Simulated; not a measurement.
# The cost of calculations on TiPt8

The system is a crystal of composition TiPt8. A relaxation of cell and atoms at the r²SCAN level (9 atoms, 7×7×7 k mesh) needed 2.1 min, on 4 threads of an Intel Xeon Platinum 8259CL (Cascade Lake). Every run below took under five minutes.

Starting cell: 9 atoms, space group I4/mmm, edges of 6.192 Å, angles of 95.7°, 95.7° and 143.3°, 14.96 Å³ per atom. Relaxations of cell and atoms, computed with an electronic-structure code. Settings: no spin polarisation.
- PBE (plane waves to 420 eV with PAW; 6×6×6 mesh): 2.6 min on 1 thread of an Arm Neoverse V1; relaxed volume 15.48 Å³/atom, no gap
- PBEsol (plane waves to 420 eV with PAW; 6×6×6 mesh): 1.8 min on 2 threads of an Intel Xeon at 2.5 GHz (Skylake/Cascade Lake); relaxed volume 14.89 Å³/atom, no gap
- r²SCAN (plane waves to 500 eV with PAW (an earlier set); 7×7×7 mesh): 2.1 min on 4 threads of an Intel Xeon Platinum 8259CL (Cascade Lake); relaxed volume 15.16 Å³/atom, no gap

No ratio to PBE is drawn for r²SCAN, since the runs differ in hardware and settings.

The r²SCAN run was launched with `dft run input.yaml --threads 4 --pin off --max-ram 10240MiB --backend cpu --events-out ev --progress --plain --runs-dir out`.

Times are wall-clock times, each measured once on a host shared with other jobs, which makes it rough. The program was a development build of December 2026, and later builds may differ in speed. Results belong to these settings; their convergence is not shown here.
